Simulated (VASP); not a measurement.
# Timings for Ca2CO4: PBE and r²SCAN

The system is a periodic cell of composition Ca2CO4. A run at the r²SCAN level (28 atoms, 4×4×3 k mesh) finished in 6.1 min in VASP, on one NVIDIA H100 GPU and 4 MPI ranks on an AMD EPYC 7R13 (Zen 3).

Cell: 28 atoms, space group Pnma, edges of 6.261, 4.859 and 8.488 Å, angles of 90°, 9.22 Å³ per atom. Single points with forces and stress, run with VASP 6.6.1. Settings: a 4×4×3 k mesh; no spin polarisation.

| Method | Basis | Gap (eV) | Pressure (GPa) | Largest force (eV/Å) | Wall time | Hardware | Notes |
| --- | --- | --- | --- | --- | --- | --- | --- |
| PBE | PAW (C, Ca_sv, O), 600 eV | 5.61 | 25.0 | 0.144 | 13 min | 1 MPI rank, AMD EPYC (Zen 5) |  |
| r²SCAN | PAW (C, Ca_sv, O), 580 eV | 6.26 | 21.4 | 0.125 | 6.1 min | 1 × NVIDIA H100 + 4 MPI ranks, AMD EPYC 7R13 (Zen 3) | also field gradients |

No ratio is drawn from the two times, since the runs differ in hardware and settings. The time of r²SCAN includes a first step with PBE, which took 2.7 min. A busy host probably lengthened the run of r²SCAN.

Each step of the r²SCAN run was launched with `mpirun -np 4 vasp_std > vasp.out`.

Each time is the wall time of a single run on a shared host, where other jobs can slow it. Other jobs may have used the GPU too. Gaps are read on the k mesh, which can miss the band edges. The results hold for the settings shown, and need not be converged.
